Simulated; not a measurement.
# How long does r²SCANh take for GeH3OCl?

GeH3OCl has 6 atoms, and is taken here as neutral and with spin multiplicity 1. A geometry optimisation at the r²SCANh-D4/def2-mTZVP level (91 basis functions) finished in 26 s, on 2 threads of an Arm Neoverse V2.

Neighbour distances at the start: Ge–Cl 2.22 Å, Ge–H 1.59 Å, O–H 0.97 to 0.98 Å. No bond of normal length joins GeHCl and H2O, which come within 2.76 Å. Geometry optimisation, run with an electronic-structure code. Settings: def2-mTZVP (91 functions). r²SCANh-D4 took 26 s on 2 threads of an Arm Neoverse V2. Result: energy −2614.20409 hartree, dipole 3.43 D.

Neighbour distances at the start: Ge–Cl 2.23 Å, Ge–H 1.64 Å, O–H 0.98 to 0.99 Å. No bond of normal length joins GeHCl and H2O, which come within 2.76 Å. Geometry optimisation, computed with an electronic-structure code. Settings: def2-SVP (79 functions). BLYP-D4 took 23 s on 1 thread of an Intel Xeon 6975P-C (Granite Rapids). Result: energy −2613.84072 hartree, dipole 2.72 D.

The r²SCANh-D4/def2-mTZVP run was launched with `dft run input.yaml --threads 2 --pin off --max-ram 3072MiB --backend cpu --events-out ev --progress --plain --runs-dir out`.

Each time is the wall time of a single run on a shared host, where other jobs can slow it. The times of the program are those of a development build of December 2026. Unless noted, its times include a search for a lower state from other starts. Results belong to these settings; their convergence is not shown here.
